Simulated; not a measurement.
Timings for In31As31: PBEsol and HSE06

The system is a supercell of composition In31As31. A run at the HSE06 level (62 atoms, 1×1×1 shifted k mesh) needed 70 s, on one NVIDIA GB200 GPU and 8 threads of an Arm Neoverse V2. Every run below took under five minutes.

Cell: 62 atoms, edges of 12.175 Å, angles of 90°, 29.11 Å³ per atom. Single point with forces, populations and analysis of states, computed with an electronic-structure code. Settings: plane waves to 420 eV with PAW; a 1×1×1 shifted k mesh; no spin polarisation; symmetry off. HSE06 took 70 s on one NVIDIA GB200 GPU and 8 threads of an Arm Neoverse V2. Result: largest force 0.110 eV/Å.

At one k point in this cell, the results of HSE06 may be off.

Starting cell: 62 atoms, edges of 12.175 Å, angles of 90°, 29.11 Å³ per atom. Its atoms' positions may differ from those above. Relaxation of the atoms, run with an electronic-structure code. Further output: populations. Settings: plane waves to 420 eV with PAW; a 1×1×1 shifted k mesh; no spin polarisation; symmetry off. PBEsol took 8.5 s on one NVIDIA GB200 GPU and 8 threads of an Arm Neoverse V2. Result: no gap.

The HSE06 run was launched with:
    dft run in.yaml --threads 8 --pin off --max-ram 118750MiB --runs-dir r --events-out ev --progress --plain --backend cuda --devices 0, --max-vram 170GiB

Times are wall-clock times, each measured once on a shared host, where other jobs can slow it. Other jobs may have used the GPU too. The program was a development build of December 2026, and later builds may differ in speed. The 1×1×1 mesh is coarse, and a denser one would cost more. Results belong to these settings; their convergence is not shown here.
